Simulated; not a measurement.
# What r²SCAN0 and B3LYP cost for C7H10

C7H10 (SMILES CC1(C)C=CC=C1) has 17 atoms, and is taken here as neutral and with spin multiplicity 3, which need not be its ground state. A run at the B3LYP/def2-SVP level (148 basis functions) took 7.0 s, on 2 threads of an AMD EPYC 7R13 (Zen 3). Every run below took under a minute.

Neighbour distances: C–C 1.34 to 1.53 Å, C–H 1.08 to 1.09 Å. Single point with forces, run with an electronic-structure code. Settings: x2c-TZVPPall (357 functions); unrestricted. r²SCAN0-D3(BJ)-ATM took 13 s on one NVIDIA H100 GPU and 2 threads of an AMD EPYC 7R13 (Zen 3). Result: energy −272.63774 hartree, dipole 0.15 D.

Another geometry was used too. Neighbour distances: C–C 1.16 to 1.61 Å, C–H 0.98 to 1.32 Å. No bond of normal length joins C7H7, H, H and H, which come within 1.41 Å. The geometry need not be a minimum. Single point with forces, run with an electronic-structure code. Settings: def2-SVP (148 functions); restricted open-shell; no search from other starts; scalar-relativistic. B3LYP took 7.0 s on 2 threads of an AMD EPYC 7R13 (Zen 3). Result: energy −271.96292 hartree, dipole 1.82 D.

The B3LYP/def2-SVP run was launched with `dft run in.yaml --threads 2 --pin off --events-out ev --progress --plain --max-ram 22528MiB --backend cpu`.

Times are wall-clock times, each measured once on a shared host, where other jobs can slow it. Other jobs may have used the GPU too. The program was a development build of December 2026, and later builds may differ in speed. Unless noted, its times include a search for a lower state from other starts. The results hold for the settings shown, and need not be converged.
